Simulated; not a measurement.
# Si2H2Cl2: results and run times by method

Si2H2Cl2 (SMILES Cl[Si][SiH2]Cl) has 6 atoms, and is taken here as neutral and with spin multiplicity 1. A run at the CCSD(T)/def2-TZVP level (160 basis functions) finished in 10 s, on 2 threads of an Intel Xeon 6975P-C (Granite Rapids).

Neighbour distances: Si–Cl 2.12 to 2.16 Å, Si–Si 2.40 Å, Si–H 1.49 Å. Single points, computed with an electronic-structure code. Each one ran with 2 threads of an Intel Xeon 6975P-C (Granite Rapids).
- PBE0 (def2-TZVPD, 196 functions; also forces): 4.2 s; energy −1500.13257 hartree, HOMO–LUMO gap 4.08 eV, dipole 1.97 D
- CCSD(T) (def2-TZVP, 160 functions; 20 frozen orbitals): 10 s; energy −1498.78802 hartree, correlation energy −0.67359 hartree

No cost ratio is given, since the runs differ in settings.

Another geometry was used too. Neighbour distances: Si–Cl 2.06 to 2.08 Å, Si–Si 2.30 Å, Si–H 1.47 Å. Single point, run with an electronic-structure code. Settings: def2-SVP (82 functions); no search from other starts. r²SCAN-D4 took 0.74 s on 2 threads of an Intel Xeon 6975P-C (Granite Rapids). Result: energy −1500.03409 hartree, HOMO–LUMO gap 1.79 eV.

The CCSD(T)/def2-TZVP run was launched with `dft run input.yaml --threads 2 --pin off --max-ram 4350MiB --events-out events.jsonl --progress --plain --runs-dir runs`.

Times are wall-clock times, each measured once on a host shared with other jobs, which makes it rough. The times of the program are those of a development build of December 2026. Unless noted, its times include a search for a lower state from other starts. The results hold for the settings shown, and need not be converged.
